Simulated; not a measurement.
# Ga48CN47 at 2 levels of theory: results, times and hardware

The system is a supercell of composition Ga48CN47 with a charge of −2 per cell. A run at the r²SCAN level (96 atoms, 1×1×1 shifted k mesh) took 9.6 s, on one NVIDIA H100 GPU and 11 threads of an AMD EPYC 7R13 (Zen 3). Every run below took under ten seconds.

Cell: 96 atoms, edges of 9.548, 11.025 and 10.371 Å, angles of 90°, 11.37 Å³ per atom. Single point with forces, populations and analysis of states, computed with an electronic-structure code. Settings: plane waves to 500 eV with PAW; a 1×1×1 shifted k mesh; spin-polarised; symmetry off. r²SCAN took 9.6 s on one NVIDIA H100 GPU and 11 threads of an AMD EPYC 7R13 (Zen 3). Result: gap 0.03 eV, largest force 0.022 eV/Å, net moment 0.63 μB.

Starting cell: 96 atoms, edges of 9.548, 11.025 and 10.371 Å, angles of 90°, 11.37 Å³ per atom. Its atoms' positions may differ from those above. Relaxation of the atoms, run with an electronic-structure code. Further output: populations. Settings: plane waves to 420 eV with PAW; a 1×1×1 shifted k mesh; spin-polarised; symmetry off. PBEsol took 7.1 s on one NVIDIA H100 GPU and 11 threads of an AMD EPYC 7R13 (Zen 3). Result: no gap.

The r²SCAN run was launched with `dft run in.yaml --threads 11 --pin off --max-ram 112100MiB --runs-dir r --events-out ev --progress --plain --backend cuda --devices 0, --max-vram 75GiB`.

Each time is the wall time of a single run on a shared host, where other jobs can slow it. Other jobs may have used the GPU too. The program was a development build of December 2026, and later builds may differ in speed. With spin, its times can include a search for a lower state. Gaps lie between the cell's highest filled and lowest empty level on the k mesh. The 1×1×1 mesh is coarse, and a denser one would cost more. Some runs may not have reached the lowest state. The results hold for the settings shown, and need not be converged.
